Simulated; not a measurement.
# LuNiGa2: results and run times by method

The system is a crystal of composition LuNiGa2. A relaxation of cell and atoms at the r²SCAN level (8 atoms, 8×8×6 k mesh) finished in 2.4 min, on 8 threads of an Intel Xeon Platinum 8259CL (Cascade Lake). Every run below took under five minutes.

Starting cell: 8 atoms, space group Cmcm, edges of 5.352, 5.352 and 6.608 Å, angles of 90°, 90° and 134.6°, 16.86 Å³ per atom. Relaxations of cell and atoms, computed with an electronic-structure code. Further output: fields on a grid. Settings: an 8×8×6 k mesh; no spin polarisation.
- PBE (plane waves to 420 eV with PAW): 1.8 min on 8 threads of an Arm Neoverse V2; relaxed volume 16.74 Å³/atom, no gap
- PBEsol (plane waves to 420 eV with PAW): 1.8 min on 8 threads of an Arm Neoverse V2; relaxed volume 15.95 Å³/atom, no gap
- r²SCAN (plane waves to 500 eV with PAW): 2.4 min on 8 threads of an Intel Xeon Platinum 8259CL (Cascade Lake); relaxed volume 16.23 Å³/atom, no gap

No ratio to PBE is drawn for r²SCAN, since the runs differ in hardware and settings.

The r²SCAN run was launched with `dft run input.yaml --threads 8 --pin off --max-ram 14336MiB --backend cpu --events-out ev --progress --plain --runs-dir out`.

Times are wall-clock times, each measured once on a host shared with other jobs, which makes it rough. The program was a development build of December 2026, and later builds may differ in speed. The results hold for the settings shown, and need not be converged.
